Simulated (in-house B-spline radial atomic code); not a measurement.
[The picture that belongs here is missing.]

The uranium ion U¹²⁺; electrons: [Ne] 3s1 3p6 3d10 4s2 4p6 4d10 4f14 5s2 5p6 5d10 6s2 6p1 (open shells shared over both j by 2j + 1). Level of theory: Dirac-Hartree-Fock, average of configuration, Fermi nucleus, basis-set limit. Computed with an in-house B-spline radial code.

The plot shows the radial probability densities P² (large components) of 6p3/2, 3s and 6p1/2.

### Which curve belongs to which orbital?

A is 6p3/2; B is 3s; C is 6p1/2. 3s: outer maximum at 0.137 bohr, ⟨r⟩ = 0.147 bohr, 2 nodes, eigenvalue −5894 eV; 6p1/2: outer maximum at 1.33 bohr, ⟨r⟩ = 1.37 bohr, 4 nodes, eigenvalue −194.8 eV; 6p3/2: outer maximum at 1.45 bohr, ⟨r⟩ = 1.49 bohr, 4 nodes, eigenvalue −179.2 eV.

Timing: the run behind this took 2.1 s on one thread (processor not recorded).
